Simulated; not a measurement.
# How long does r²SCAN take for Zn2B3?

The system is a crystal of composition Zn2B3. A run at the r²SCAN level (10 atoms, 10×10×6 k mesh) took 9.5 min, on 1 thread of an Arm Neoverse V1. Every run below took under ten minutes.

Cell: 10 atoms, space group C2/m, edges of 5.934, 5.934 and 5.773 Å, angles of 107°, 107° and 33.9°, 10.79 Å³ per atom. Single points with forces, stress, bands on a path, DOS, Bader charges, populations and fields on a grid, run with an electronic-structure code. Settings: a 10×10×6 k mesh; no spin polarisation. Hardware for each run: 1 thread of an Arm Neoverse V1.
- PBE (plane waves to 420 eV with PAW): 5.9 min; no gap, pressure 0.0 GPa, largest force 0.002 eV/Å
- r²SCAN (plane waves to 500 eV with PAW): 9.5 min; no gap, pressure −2.4 GPa, largest force 0.042 eV/Å

No ratio is drawn from the two times, since the runs differ in settings.

The r²SCAN run was launched with `dft run input.yaml --threads 1 --pin off --max-ram 2560MiB --backend cpu --events-out ev --progress --plain --runs-dir out`.

Times are wall-clock times, each measured once on a host shared with other jobs, which makes it rough. The program was a development build of December 2026, and later builds may differ in speed. The results hold for the settings shown, and need not be converged.
